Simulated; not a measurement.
What HF and r²SCAN cost for C3H9KN

C3H9KN has 14 atoms, and is taken here with a charge of +1 and with spin multiplicity 1. A run at the r²SCAN-D4/def2-SVP level (125 basis functions) took 1.3 s, on 2 threads of an AMD EPYC 9R45 (Zen 5). Every run below took under ten seconds.

Neighbour distances include: K–N 2.81 Å, K–C 2.96 to 3.08 Å, C–C 1.33 to 1.49 Å, N–H 1.02 Å. Single points, computed with an electronic-structure code. Each one ran with 2 threads of an AMD EPYC 9R45 (Zen 5).

Method     Basis                     Energy (hartree)  Wall time  Notes
r²SCAN-D4  def2-SVP (125 functions)  −773.90091        1.3 s      no search from other starts
HF         STO-3G (42 functions)     −764.20566        0.28 s

No ratio is drawn from the two times, since the runs differ in settings.

The r²SCAN-D4/def2-SVP run was launched with:
    dft run input.yaml --threads 2 --pin off --max-ram 4350MiB --events-out events.jsonl --progress --plain --runs-dir runs

Each time is the wall time of a single run on a shared host, where other jobs can slow it. The times of the program are those of a development build of December 2026. Unless noted, its times include a search for a lower state from other starts. Results belong to these settings; their convergence is not shown here.
